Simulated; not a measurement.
CH3GaInN at 2 levels of theory: results, times and hardware

CH3GaInN has 7 atoms, and is taken here as neutral and with spin multiplicity 1. A run at the r²SCAN-D4/def2-SVP level (101 basis functions) finished in 3.0 s, on 1 thread of an Arm Neoverse V2. Every run below took under ten seconds.

Neighbour distances: C–N 1.14 Å, C–H 1.06 Å. No bond of normal length joins its 5 pieces, which come within 2.32 Å. Single points, run with an electronic-structure code. Hardware for each run: 1 thread of an Arm Neoverse V2.

Method     Basis                     Energy (hartree)  HOMO–LUMO gap (eV)  Wall time  Notes
r²SCAN-D4  def2-SVP (101 functions)  −2209.23289       2.71                3.0 s      no search from other starts; core potential
HF         STO-3G (58 functions)     −7676.30583       –                   9.0 s

No ratio is drawn from the two times, since the runs differ in settings.

The r²SCAN-D4/def2-SVP run was launched with:
    dft run input.yaml --threads 1 --pin off --max-ram 2610MiB --events-out events.jsonl --progress --plain --runs-dir runs

Each time is the wall time of a single run on a shared host, where other jobs can slow it. The program was a development build of December 2026, and later builds may differ in speed. Unless noted, its times include a search for a lower state from other starts. Results belong to these settings; their convergence is not shown here.
